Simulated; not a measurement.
What PBE and CCSD(T) cost for Li8H8

Li8H8 has 16 atoms, and is taken here with a charge of +1 and with spin multiplicity 2. A run at the CCSD(T)/def2-TZVP level (160 basis functions) took 6.8 min, on 4 threads of an Arm Neoverse V1, building on an earlier run. Every run below took under ten minutes.

Neighbour distances: Li–Li 2.49 to 2.90 Å, Li–H 1.72 to 1.98 Å. No bond of normal length joins Li8H6, H and H, which come within 0.78 Å. Single points, computed with an electronic-structure code. Settings: def2-TZVP (160 functions); unrestricted; no search from other starts; started from an earlier run. Each one ran with 4 threads of an Arm Neoverse V1.

Method      Energy (hartree)  Correlation energy (hartree)  Wall time  Notes
PBE-D4      −64.65875         –                             3.3 s      also forces
r²SCAN-D4   −64.82397         –                             6.0 s
PBE0-D4     −64.70785         –                             3.7 s
r²SCANh-D4  −64.82303         –                             7.0 s
ωB97X-V     −64.83885         –                             19 s
CCSD(T)     −64.67843         −0.50416                      6.8 min    no frozen orbitals

No ratio to PBE-D4 is drawn for the higher levels, since the runs differ in settings.

The CCSD(T) run was launched with:
    dft run in.yaml --threads 4 --pin off --events-out ev --progress --plain --max-ram 3916MiB

Each time is the wall time of a single run on a shared host, where other jobs can slow it. The program was a development build of December 2026, and later builds may differ in speed. Results belong to these settings; their convergence is not shown here.
